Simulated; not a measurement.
# Timings for GeH4O2: PBE, CCSD(T) and more

GeH4O2 has 7 atoms, and is taken here as neutral and with spin multiplicity 1. A run at the CCSD(T)/def2-TZVPP level (166 basis functions) finished in 28 s, on 4 threads of an Arm Neoverse V2.

Neighbour distances: Ge–O 1.81 Å, O–O 1.44 Å, Ge–H 1.53 to 1.54 Å, O–H 0.96 Å. The geometry need not be a minimum. Single points, run with an electronic-structure code. Hardware for each run: 4 threads of an Arm Neoverse V2.

| Method | Basis | Energy (hartree) | Correlation energy (hartree) | HOMO–LUMO gap (eV) | Wall time | Notes |
| --- | --- | --- | --- | --- | --- | --- |
| BLYP-D4 | def2-TZVPP (166 functions) | −2229.87333 | – | – | 0.90 s |  |
| PBE-D4 | def2-TZVPP (166 functions) | −2229.36076 | – | – | 0.90 s |  |
| B97M-V | def2-TZVPP (166 functions) | −2229.39858 | – | – | 3.8 s |  |
| r²SCAN-D4 | def2-TZVPP (166 functions) | −2229.74829 | – | – | 2.0 s |  |
| B3LYP-D4 | def2-TZVPP (166 functions) | −2229.88777 | – | – | 1.2 s |  |
| PBE0-D4 | def2-TZVPP (166 functions) | −2229.40762 | – | 7.66 | 1.2 s |  |
| ωB97M-V | def2-TZVPP (166 functions) | −2229.66086 | – | – | 3.8 s |  |
| B2PLYP | def2-TZVPP (166 functions) | −2229.36316 | – | – | 2.2 s | 11 frozen orbitals |
| MP2 | def2-QZVPP (323 functions) | −2228.48697 | −1.05049 | – | 8.5 s | 11 frozen orbitals |
| RPA@PBE | def2-TZVPP (166 functions) | −2228.50310 | −1.17397 | – | 2.1 s | 11 frozen orbitals |
| CCSD(T) | def2-TZVPP (166 functions) | −2228.17891 | −0.79194 | – | 28 s | 11 frozen orbitals |

With matching settings and hardware, B2PLYP/def2-TZVPP took about 0.58 times as long as B97M-V/def2-TZVPP, RPA@PBE/def2-TZVPP about 0.54 times and CCSD(T)/def2-TZVPP about 7.2 times. A ratio under one can come from fewer iterations or a quieter host. No ratio to B97M-V/def2-TZVPP is drawn for MP2/def2-QZVPP, since the runs differ in settings.

The CCSD(T)/def2-TZVPP run was launched with `dft run in.yaml --threads 4 --pin off --events-out ev --progress --plain --max-ram 9574MiB`.

Each time is the wall time of a single run on a host shared with other jobs, which makes it rough. The program was a development build of December 2026, and later builds may differ in speed. Unless noted, its times include a search for a lower state from other starts. The results hold for the settings shown, and need not be converged.
